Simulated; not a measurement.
# Timings for CaSiH4O: HF and r²SCAN

CaSiH4O has 7 atoms, and is taken here as neutral and with spin multiplicity 1. A run at the r²SCAN-D4/def2-SVP level (76 basis functions) needed 1.6 s, on 2 threads of an Arm Neoverse V1. Every run below took under ten seconds.

Neighbour distances include: Ca–Si 2.91 Å, Ca–O 2.67 Å, Si–O 1.64 Å, Ca–H 1.77 to 1.82 Å. Single points, run with an electronic-structure code. Each one ran with 2 threads of an Arm Neoverse V1.
- r²SCAN-D4 (def2-SVP, 76 functions; no search from other starts): 1.6 s; energy −1044.27596 hartree
- HF (STO-3G, 31 functions): 0.12 s; energy −1031.58123 hartree

No cost ratio is given, since the runs differ in settings.

The r²SCAN-D4/def2-SVP run was launched with `dft run input.yaml --threads 2 --pin off --max-ram 4350MiB --events-out events.jsonl --progress --plain --runs-dir runs`.

Each time is the wall time of a single run on a shared host, where other jobs can slow it. The times of the program are those of a development build of December 2026. Unless noted, its times include a search for a lower state from other starts. The results hold for the settings shown, and need not be converged.
